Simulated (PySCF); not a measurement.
# Timings for C4H14AlN: KT3, B3LYP and more

C4H14AlN (SMILES [CH3][AlH2-][N+](C)(C)C) has 20 atoms, and is taken here as neutral and with spin multiplicity 1. An NMR calculation at the B3LYP/pcSseg-1 level (179 basis functions) needed 28 s in PySCF, on 1 thread of an Arm Neoverse V2. Every run below took under a minute.

Neighbour distances include: Al–N 2.07 Å, Al–C 2.00 Å, C–N 1.45 Å, Al–H 1.57 to 1.58 Å. NMR calculations, run with PySCF 2.14.0 (with in-house routines). Settings: density fitting. Each run used 1 thread of an Arm Neoverse V2.

| Method | Basis | Mean C shielding (ppm) | Mean H shielding (ppm) | HOMO–LUMO gap (eV) | Wall time | Notes |
| --- | --- | --- | --- | --- | --- | --- |
| KT3 | def2-SVP (158 functions) | 162.2 | 29.80 | 6.09 | 23 s |  |
| B3LYP | pcSseg-1 (179 functions) | 149.4 | 29.74 | 7.52 | 28 s | also field gradients |
| PBE0 | pcSseg-1 (179 functions) | 154.9 | 29.61 | 7.99 | 22 s | also field gradients |

No ratio to KT3/def2-SVP is drawn for B3LYP/pcSseg-1 or PBE0/pcSseg-1, since the runs differ in settings.

Each time is the wall time of a single run on a host shared with other jobs, which makes it rough. The results hold for the settings shown, and need not be converged.
